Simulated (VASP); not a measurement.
# What PBE and r²SCAN cost for TiCl4

The system is a periodic cell of composition TiCl4. A run at the r²SCAN level (5 atoms, 1×1×1 k mesh) finished in 13 min in VASP, with 1 MPI rank on an Intel Xeon.

Starting cell: 5 atoms, edges of 15.000, 15.500 and 16.000 Å, angles of 90°. Relaxations of the atoms, run with VASP 6.6.1. Settings: plane waves to 450 eV with PAW (Cl, Ti_sv); a 1×1×1 k mesh; no spin polarisation; symmetry off. Each run used 1 MPI rank on an AMD EPYC (Zen 4).

| Method | Gap (eV) | Wall time |
| --- | --- | --- |
| PBE | 3.64 | 39 min |
| PBEsol | 3.73 | 43 min |

No cost ratio is given, because of possibly different numbers of steps.

Cell: 5 atoms, edges of 15.000, 15.500 and 16.000 Å, angles of 90°. Its atoms' positions may differ from those above. Single point with forces and stress, run with VASP 6.6.1. Settings: plane waves to 440 eV with PAW (Cl, Ti_sv); a 1×1×1 k mesh; no spin polarisation; symmetry off. r²SCAN took 13 min with 1 MPI rank on an Intel Xeon. Result: gap 4.08 eV, largest force 0.021 eV/Å.

The time of r²SCAN includes a first step with PBE, which took 4.3 min.

Each step of the r²SCAN run was launched with `mpirun -np 1 vasp_gam > vasp.out`.

Each time is the wall time of a single run on a host shared with other jobs, which makes it rough. Gaps lie between the cell's highest filled and lowest empty level on the k mesh. Results belong to these settings; their convergence is not shown here.
